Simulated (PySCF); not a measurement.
# Timings for C5H8N2O: HCTH407 and B97-2

C5H8N2O (SMILES COC(C)=NCC#N) has 16 atoms, and is taken here as neutral and with spin multiplicity 1. An NMR calculation at the B97-2/pcSseg-1 level (176 basis functions) took 16 s in PySCF, on 1 thread of an Intel Xeon 6975P-C (Granite Rapids). Every run below took under a minute.

Neighbour distances: C–O 1.35 to 1.41 Å, C–N 1.14 to 1.45 Å, C–C 1.45 to 1.49 Å, C–H 1.08 to 1.10 Å. NMR calculations, run with PySCF 2.14.0 (with in-house routines). Settings: pcSseg-1 (176 functions); density fitting. Hardware for each run: 1 thread of an Intel Xeon 6975P-C (Granite Rapids).

| Method | Mean C shielding (ppm) | Mean H shielding (ppm) | HOMO–LUMO gap (eV) | Wall time | Notes |
| --- | --- | --- | --- | --- | --- |
| HCTH407 | 104.2 | 28.11 | 5.53 | 18 s | continuum solvent, acetonitrile |
| B97-2 | 105.3 | 28.31 | 7.60 | 16 s | continuum solvent, tetrahydrofuran |

No cost ratio is given, since the runs differ in settings.

Times are wall-clock times, each measured once on a host shared with other jobs, which makes it rough. The results hold for the settings shown, and need not be converged.
